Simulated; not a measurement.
# GaSi2HCl: results and run times by method

GaSi2HCl (SMILES [Cl][Ga-2]1[Si]#[Si]1.[H+]) has 5 atoms, and is taken here with a charge of −1 and with spin multiplicity 1. A run at the r²SCAN-D4/def2-SVPD level (121 basis functions) took 2.8 s, on 2 threads of an Arm Neoverse V2. Every run below took under ten seconds.

Neighbour distances: Ga–Cl 2.21 Å, Ga–Si 2.44 to 2.50 Å, Si–Si 2.24 Å. No bond of normal length joins GaSi2Cl and H, which come within 2.04 Å. Single points, computed with an electronic-structure code. Hardware for each run: 2 threads of an Arm Neoverse V2.

| Method | Basis | Energy (hartree) | HOMO–LUMO gap (eV) | Wall time | Notes |
| --- | --- | --- | --- | --- | --- |
| r²SCAN-D4 | def2-SVPD (121 functions) | −2964.03227 | 1.28 | 2.8 s | no search from other starts |
| HF | STO-3G (46 functions) | −2927.02085 | – | 0.40 s |  |

No cost ratio is given, since the runs differ in settings.

The r²SCAN-D4/def2-SVPD run was launched with `dft run input.yaml --threads 2 --pin off --max-ram 4350MiB --events-out events.jsonl --progress --plain --runs-dir runs`.

Each time is the wall time of a single run on a shared host, where other jobs can slow it. The program was a development build of December 2026, and later builds may differ in speed. Unless noted, its times include a search for a lower state from other starts. The results hold for the settings shown, and need not be converged.
